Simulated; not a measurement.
The cost of calculations on C5H2AlF7O3

C5H2AlF7O3 (SMILES [OH][Al-]1([F])[O]C(C(F)(F)F)=CC(C(F)(F)F)=[O+]1) has 18 atoms, and is taken here as neutral and with spin multiplicity 1. A run at the CCSD(T)/def2-TZVPP level (535 basis functions) took 96 s, on one NVIDIA H100 GPU and 11 threads of an AMD EPYC 7R13 (Zen 3).

Neighbour distances include: Al–F 1.65 Å, Al–O 1.68 to 1.83 Å, C–F 1.33 Å, C–O 1.26 Å. Single points, computed with an electronic-structure code. Hardware for each run: one NVIDIA H100 GPU and 11 threads of an AMD EPYC 7R13 (Zen 3).

Method     Basis                       Energy (hartree)  Correlation energy (hartree)  HOMO–LUMO gap (eV)  Dipole (D)  Wall time  Notes
LDA        def2-TZVPP (535 functions)  −1350.74207       –                             2.92                –           1.9 s
BLYP-D4    def2-TZVPP (535 functions)  −1359.38713       –                             3.01                –           2.2 s
B97M-V     def2-TZVPP (535 functions)  −1359.12191       –                             3.54                –           3.0 s
r²SCAN-D4  def2-TZVPP (535 functions)  −1358.98380       –                             3.38                1.95        2.5 s      also forces
HSE06-D4   def2-TZVPP (535 functions)  −1358.21332       –                             4.49                –           2.2 s
LC-ωPBE    def2-TZVPP (535 functions)  −1358.74996       –                             9.95                –           2.4 s
PBE0-D4    def2-TZVPP (535 functions)  −1358.26696       –                             5.26                –           2.2 s
B2PLYP     def2-TZVPP (535 functions)  −1358.70860       –                             –                   –           3.2 s      20 frozen orbitals
MP2        def2-QZVPP (985 functions)  −1357.42943       −3.54152                      –                   –           6.0 s      20 frozen orbitals
RPA@PBE    def2-TZVPP (535 functions)  −1358.51207       −4.88670                      –                   –           3.9 s      20 frozen orbitals
CCSD(T)    def2-TZVPP (535 functions)  −1357.21957       −3.38821                      –                   –           96 s       20 frozen orbitals

No ratio to LDA/def2-TZVPP is drawn for the higher levels, because of different settings or a GPU on a shared host.

The CCSD(T)/def2-TZVPP run was launched with:
    dft run in.yaml --threads 11 --pin off --events-out ev --progress --plain --max-ram 110592MiB --backend cuda --devices 0, --max-vram 75GiB

Times are wall-clock times, each measured once on a shared host, where other jobs can slow it. The program was a development build of December 2026, and later builds may differ in speed. Unless noted, its times include a search for a lower state from other starts. Results belong to these settings; their convergence is not shown here.
